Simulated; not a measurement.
# The cost of calculations on C2H2FGaS

C2H2FGaS has 7 atoms, and is taken here as neutral and with spin multiplicity 1. A run at the CCSD(T)/def2-SVP level (102 basis functions) needed 16 s, on 1 thread of an Intel Xeon Platinum 8259CL (Cascade Lake). Every run below took under a minute.

Neighbour distances include: Ga–S 2.42 Å, C–S 1.76 Å, C–F 1.40 Å, C–C 1.33 Å. Single points, run with an electronic-structure code. Each one ran with 1 thread of an Intel Xeon Platinum 8259CL (Cascade Lake).
- MP2 (def2-TZVPP, 211 functions; 17 frozen orbitals): 13 s; energy −2498.14256 hartree, correlation energy −0.93692 hartree
- CCSD(T) (def2-SVP, 102 functions; 17 frozen orbitals): 16 s; energy −2497.42317 hartree, correlation energy −0.81655 hartree

No ratio is drawn from the two times, since the runs differ in settings.

Another geometry was used too. Neighbour distances include: Ga–S 2.48 Å, C–S 1.71 Å, C–F 1.44 Å, C–C 1.32 Å. Single point, computed with an electronic-structure code. Settings: def2-SVP (102 functions); no search from other starts. r²SCAN-D4 took 5.1 s on 1 thread of an Intel Xeon Platinum 8259CL (Cascade Lake). Result: energy −2499.68086 hartree, HOMO–LUMO gap 3.31 eV.

The CCSD(T)/def2-SVP run was launched with `dft run input.yaml --threads 1 --pin off --max-ram 2610MiB --events-out events.jsonl --progress --plain --runs-dir runs`.

Each time is the wall time of a single run on a host shared with other jobs, which makes it rough. The program was a development build of December 2026, and later builds may differ in speed. Unless noted, its times include a search for a lower state from other starts. Results belong to these settings; their convergence is not shown here.
